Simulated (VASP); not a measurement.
# SiC (Moissanite) (P6_3mc) in VASP: notebook

Aim: see how the results for SiC (Moissanite) move with the level of theory and the settings. Levels: LDA, PBEsol, PBE. Tasks: elastic constants, phonons, dielectric tensor, epitaxy.

Everything below comes from runs of VASP 6.6.1. Logs are shortened: lines on timing, memory, paths and dates and some standing lists are left out, and cuts for length are marked.

## Step 1: Starting point

The structure is hexagonal, space group P6_3mc (No. 186). Conventional cell: a = 3.076 Å, b = 3.076 Å, c = 5.048 Å, α = 90.00°, β = 90.00°, γ = 120.00°. Around Si (site symmetry 3m) lie 4 C at 1.87 to 1.94 Å. Around C (site symmetry 3m) lie 4 Si at 1.87 to 1.94 Å.

## Step 2: Elastic constants, LDA

File INCAR:

```
SYSTEM = SiC
ALGO     = Normal         ! electronic algorithm
EDIFF    = 1E-8           ! SCF threshold, eV
ENCUT    = 600            ! plane-wave cutoff, eV
IBRION   = 6              ! ionic algorithm
ISIF     = 3              ! what is computed and relaxed
ISMEAR   = 0              ! smearing method
LASPH    = .TRUE.         ! aspherical terms in the spheres
LCHARG   = .FALSE.        ! write CHGCAR
LREAL    = .FALSE.        ! projectors in reciprocal space
LWAVE    = .FALSE.        ! write WAVECAR
NELM     = 60             ! most SCF steps
NFREE    = 2            
NSW      = 1              ! ionic steps
POTIM    = 0.015          ! step
PREC     = Accurate       ! precision mode
SIGMA    = 0.01           ! smearing width, eV
```

File KPOINTS:

```
k-points
0
G
  8 8 5
  0 0 0
```

File POSCAR:

```
SiC
1.0
    3.0760000000      0.0000000000      0.0000000000
   -1.5380000000      2.6638941420      0.0000000000
    0.0000000000      0.0000000000      5.0480000000
Si C
2 2
Direct
    0.6666666667      0.3333333333      0.5000000000
    0.3333333333      0.6666666667      0.0000000000
    0.6666666667      0.3333333333      0.8850000000
    0.3333333333      0.6666666667      0.3850000000
```

Potentials or basis: VASP PAW LDA potentials, release 64 (Si, C).

The run is started by

```sh
$ cat potpaw_LDA.64/Si/POTCAR potpaw_LDA.64/C/POTCAR > POTCAR
$ mpirun -np 1 vasp_std > vasp.out
```

OUTCAR:

```text
SYSTEM = SiC
   EDIFF = 1E-8
   ENCUT = 600
   IBRION = 6
   ISIF = 3
   ISMEAR = 0
   LASPH = .TRUE.
   LREAL = .FALSE.
   NELM = 60
   NFREE = 2
   NSW = 1
   POTIM = 0.015
   PREC = Accurate

 ion  position               nearest neighbor table
   1  0.667  0.333  0.500-   4 1.87   4 1.87   4 1.87   3 1.94   2 3.09   2 3.09   2 3.09   2 3.09
                             2 3.09   2 3.09
   2  0.333  0.667  0.000-   3 1.87   3 1.87   3 1.87   4 1.94   1 3.09   1 3.09   1 3.09   1 3.09
                             1 3.09   1 3.09
   3  0.667  0.333  0.885-   2 1.87   2 1.87   2 1.87   1 1.94
   4  0.333  0.667  0.385-   1 1.87   1 1.87   1 1.87   2 1.94

  LATTYP: Found a hexagonal cell.
 ALAT       =     3.0760000000
 C/A-ratio  =     1.6410923277

  Lattice vectors:

 A1 = (   3.0760000000,   0.0000000000,   0.0000000000)
 A2 = (  -1.5380000000,   2.6638941420,   0.0000000000)
 A3 = (   0.0000000000,   0.0000000000,   5.0480000000)

Analysis of symmetry for initial positions (statically):
=====================================================================
 Subroutine PRICEL returns:
 Original cell was already a primitive cell.

 Routine SETGRP: Setting up the symmetry group for a
 hexagonal supercell.

 Subroutine GETGRP returns: Found 12 space group operations
 (whereof  6 operations were pure point group operations)
 out of a pool of 24 trial point group operations.

The static configuration has the point symmetry C_3v.
 The point group associated with its full space group is C_6v.

Analysis of symmetry for dynamics (positions and initial velocities):
=====================================================================
 Subroutine PRICEL returns:
 Original cell was already a primitive cell.

 Routine SETGRP: Setting up the symmetry group for a
 hexagonal supercell.

 Subroutine GETGRP returns: Found 12 space group operations
 (whereof  6 operations were pure point group operations)
 out of a pool of 24 trial point group operations.

The dynamic configuration has the point symmetry C_3v.
 The point group associated with its full space group is C_6v.

 Subroutine INISYM returns: Found 12 space group operations
 (whereof  6 operations are pure point group operations),
 and found     1 'primitive' translations

----------------------------------------------------------------------------------------

                                     Primitive cell

  volume of cell :      41.3640

  direct lattice vectors                    reciprocal lattice vectors
     3.076000000  0.000000000  0.000000000     0.325097529  0.187695146  0.000000000
    -1.538000000  2.663894142  0.000000000     0.000000000  0.375390292  0.000000000
     0.000000000  0.000000000  5.048000000     0.000000000  0.000000000  0.198098257

  length of vectors
     3.076000000  3.076000000  5.048000000     0.375390292  0.375390292  0.198098257

  position of ions in fractional coordinates (direct lattice)
     0.666666667  0.333333333  0.500000000
     0.333333333  0.666666667  0.000000000
     0.666666667  0.333333333  0.885000000
     0.333333333  0.666666667  0.385000000

  ion indices of the primitive-cell ions
   primitive index   ion index
                 1           1
                 2           2
                 3           3
                 4           4

[... 126 lines left out ...]
  FORCE on cell =-STRESS in cart. coord.  units (eV):
  Direction    XX          YY          ZZ          XY          YZ          ZX
  --------------------------------------------------------------------------------------
  -------------------------------------------------------------------------------------
  Total       -0.5974916     -0.5974916     -1.7008409      0.0000000      0.0000000      0.0000000
  in kB      -23.1430063    -23.1430063    -65.8797025      0.0000000      0.0000000      0.0000000
  external PRESSURE =     -37.3885717 kB  Pullay stress =       0.0000000 kB
[... 95 lines left out ...]
  FREE ENERGIE OF THE ION-ELECTRON SYSTEM (eV)
  ---------------------------------------------------
  free  energy   TOTEN  =       -33.2273139159 eV

  energy  without entropy=      -33.2273139159  energy(sigma->0) =      -33.22731392

[... ionic steps 4 to 18 ...]

--------------------------------------- Ionic step       19  -------------------------------------------

 number of electron      16.0000000 magnetization

------------------------ aborting loop because EDIFF is reached ----------------------------------------
[... 71 lines left out ...]
--------------------------------------- Ionic step       21  -------------------------------------------

 number of electron      16.0000000 magnetization

 Free energy of the ion-electron system (eV)
  ---------------------------------------------------
  ext. energy  EPLUGINS =         0.00000000
  ---------------------------------------------------
  free energy    TOTEN  =       -33.24400416 eV

  energy without entropy =      -33.24400416  energy(sigma->0) =      -33.24400416

 E-fermi :   8.3648     XC(G=0): -11.5496

 val. band max:        8.3171024018   @ k =   0.0000   0.0000   0.0000
 cond. band min:      10.7848756514   @ k =   0.3750   0.2500   0.0000
 fundamental gap:      2.4677732497
 Fermi energy:         8.3647882530

 k-point     1 :       0.0000    0.0000    0.0000
  band No.  band energies     occupation
      1      -7.2721      2.00000
      2      -3.7095      2.00000
      3      -0.3761      2.00000
      4       6.8209      2.00000
      5       6.8209      2.00000
      6       8.1069      2.00000
      7       8.1069      2.00000
      8       8.3171      2.00000
      9      12.9505      0.00000
     10      14.4009      0.00000
     11      14.7582      0.00000
     12      14.7582      0.00000
[... 331 lines left out ...]
 k-point    24 :       0.3750    0.0000    0.4000
  band No.  band energies     occupation
      1      -4.2525      2.00000
      2      -3.4439      2.00000
      3       0.8051      2.00000
      4       1.5654      2.00000
      5       4.8462      2.00000
      6       5.5946      2.00000
      7       6.1976      2.00000
      8       6.3378      2.00000
      9      11.3921      0.00000
     10      12.0788      0.00000
     11      13.6066      0.00000
     12      14.7320      0.00000

 [... further k-points ...]
[... 5 lines left out ...]
  --------------------------------------------------------------------------------------
  -------------------------------------------------------------------------------------
  Total       -0.6701171     -0.6701171     -1.6034553      0.0000000      0.0000000      0.0000000
  in kB      -25.9560537    -25.9560537    -62.1076091      0.0000000      0.0000000      0.0000000
  external PRESSURE =     -38.0065722 kB  Pullay stress =       0.0000000 kB
[... 19 lines left out ...]
  FREE ENERGIE OF THE ION-ELECTRON SYSTEM (eV)
  ---------------------------------------------------
  free  energy   TOTEN  =       -33.2440041600 eV

  energy  without entropy=      -33.2440041600  energy(sigma->0) =      -33.24400416

 INTERNAL STRAIN TENSORS FROM STRAINED CELLS
 ============================================

 INTERNAL STRAIN TENSOR FOR ION    1 for displacements in x,y,z  (eV/Angst):
          X           Y           Z          XY          YZ          ZX
  --------------------------------------------------------------------------------
  x     0.00000     0.00000     0.00000     8.67180     0.00000    -5.34906
  y     8.70232    -8.73297     0.00000     0.00005    -6.07686     0.00001
  z    -4.93941    -4.94616     5.26268    -0.00017     0.00236    -0.00001

 INTERNAL STRAIN TENSORS FROM DISPLACED ATOMS
 ============================================

 INTERNAL STRAIN TENSOR FOR ION    1 for displacements in x,y,z  (eV/Angst):
          X           Y           Z          XY          YZ          ZX
  --------------------------------------------------------------------------------
  x     0.00000     0.00000     0.00000     8.68920     0.00000    -5.35613
  y     8.68920    -8.68920     0.00000    -0.00000    -5.35613     0.00000
  z    -4.92271    -4.92271     5.94307     0.00000     0.00000     0.00000

 INTERNAL STRAIN TENSOR FOR ION    4 for displacements in x,y,z  (eV/Angst):
          X           Y           Z          XY          YZ          ZX
  --------------------------------------------------------------------------------
  x    -0.00000     0.00000     0.00000   -10.42661     0.00000     5.35534
  y   -10.42661    10.42661     0.00000     0.00000     5.35534    -0.00000
  z     4.92603     4.92603    -5.95449     0.00000    -0.00000     0.00000

 Eigenvectors and eigenvalues of the dynamical matrix
 ----------------------------------------------------

   1 f  =   24.562183 THz   154.328748 2PiTHz  819.306239 cm-1   101.580982 meV
             X         Y         Z           dx          dy          dz
      1.538000  0.887965  2.524000     0.387015   -0.000005   -0.000000
     -0.000000  1.775929  0.000000     0.387015   -0.000005   -0.000000
      1.538000  0.887965  4.467480    -0.591793    0.000007    0.000000
     -0.000000  1.775929  1.943480    -0.591793    0.000007   -0.000000
[... 71 lines left out ...]
  12 f/i=    0.000208 THz     0.001306 2PiTHz    0.006935 cm-1     0.000860 meV
             X         Y         Z           dx          dy          dz
      1.538000  0.887965  2.524000    -0.000001   -0.000000    0.591800
     -0.000000  1.775929  0.000000    -0.000001   -0.000000    0.591800
      1.538000  0.887965  4.467480    -0.000000   -0.000000    0.387006
     -0.000000  1.775929  1.943480    -0.000000   -0.000000    0.387006

--------------------------------------------------------------------------------------------------------

 ELASTIC MODULI CONTR FROM IONIC RELAXATION (kBar)
 Direction    XX          YY          ZZ          XY          YZ          ZX
 --------------------------------------------------------------------------------
 XX        -536.7686    272.5291    159.6045      0.0000     -0.0000     -0.0000
 YY         272.5291   -536.7686    159.6045     -0.0000      0.0000      0.0000
 ZZ         159.6045    159.6045   -192.8068     -0.0000      0.0000      0.0000
 XY           0.0000     -0.0000     -0.0000   -404.6489     -0.0000      0.0000
 YZ          -0.0000      0.0000      0.0000     -0.0000   -106.9963     -0.0000
 ZX          -0.0000      0.0000      0.0000      0.0000     -0.0000   -106.9963
 --------------------------------------------------------------------------------

 TOTAL ELASTIC MODULI (kBar)
 Direction    XX          YY          ZZ          XY          YZ          ZX
 --------------------------------------------------------------------------------
 XX        5141.6736   1120.0290    530.5217      0.0000     -0.0000     -0.0000
 YY        1120.0290   5141.6736    530.5217     -0.0000      0.0000      0.0000
 ZZ         530.5217    530.5217   4899.9574     -0.0000      0.0000      0.0000
 XY           0.0000     -0.0000     -0.0000   2010.8223     -0.0000      0.0000
 YZ          -0.0000      0.0000      0.0000     -0.0000   1565.8222     -0.0000
 ZX          -0.0000      0.0000      0.0000      0.0000     -0.0000   1565.8223
 --------------------------------------------------------------------------------
```

It took 7.9 min on 1 thread of AMD EPYC 9R45 (Zen 5), shared host; peak memory 0.26 GiB.

Results:

- Voigt bulk modulus: 213 GPa
- Highest phonon frequency at Γ, LO-TO splitting left out: 819 cm⁻¹

Phonon frequencies in cm⁻¹ (negative: imaginary):
```tsv
q point	frequencies
(0.000, 0.000, 0.000)	0 0 0 262 262 551 678 783 786 786 819 819
```

Elastic tensor in Voigt notation (GPa, in the Cartesian axes of the cell as first typed):
```
512 110  49   0   0   0
110 512  49   0   0   0
 49  49 483   0   0   0
  0   0   0 157   0   0
  0   0   0   0 157   0
  0   0   0   0   0 201
```

Clamped-ion elastic tensor (GPa):
```
566  82  33   0   0   0
 82 566  33   0   0   0
 33  33 503   0   0   0
  0   0   0 167   0   0
  0   0   0   0 167   0
  0   0   0   0   0 242
```

On the elastic constants: the pressures along x, y and z are −2.3, −2.3 and −6.6 GPa, from the first "in kB" line of OUTCAR. With IBRION = 6, VASP's tables follow a convention in which the nine constants of the upper-left block (C11, C12, …, C33) lack the cell's pressure, while stability, moduli and sound speeds follow from the slopes of stress against strain, which include it. So each of those nine had the mean of the pressures along its two axes added, and the others, such as C44, are unchanged. For a stress that isn't hydrostatic this is approximate, and the constants may still be off by about 4.3 GPa. That makes C11 512 GPa in place of 514, and the Voigt bulk modulus 213 GPa in place of 217. The table in the OUTCAR excerpt is as VASP printed it.

Caveat: the cell is under stress, which shifts elastic constants.

(Continued in part 2 of 3.)
